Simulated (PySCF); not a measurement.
# C3H8ClSi at 2 levels of theory: results, times and hardware

C3H8ClSi (SMILES C[Si+](C)CCl) has 13 atoms, and is taken here with a charge of +1 and with spin multiplicity 1. An NMR calculation at the PBE0/6-311G** level (154 basis functions) finished in 20 s in PySCF, on 1 thread of an Arm Neoverse N1. Every run below took under a minute.

Neighbour distances: C–Cl 1.82 Å, Si–C 1.88 to 1.89 Å, C–H 1.09 Å. NMR calculations, run with PySCF 2.14.0 (with in-house routines). Settings: density fitting. Each one ran with 1 thread of an Arm Neoverse N1.

| Method | Basis | Mean C shielding (ppm) | Mean H shielding (ppm) | HOMO–LUMO gap (eV) | Wall time |
| --- | --- | --- | --- | --- | --- |
| revPBE | pcSseg-1 (139 functions) | 158.8 | 28.92 | 3.60 | 25 s |
| PBE0 | 6-311G** (154 functions) | 167.9 | 29.31 | 5.68 | 20 s |

No ratio is drawn from the two times, since the runs differ in settings.

Each time is the wall time of a single run on a host shared with other jobs, which makes it rough. Results belong to these settings; their convergence is not shown here.
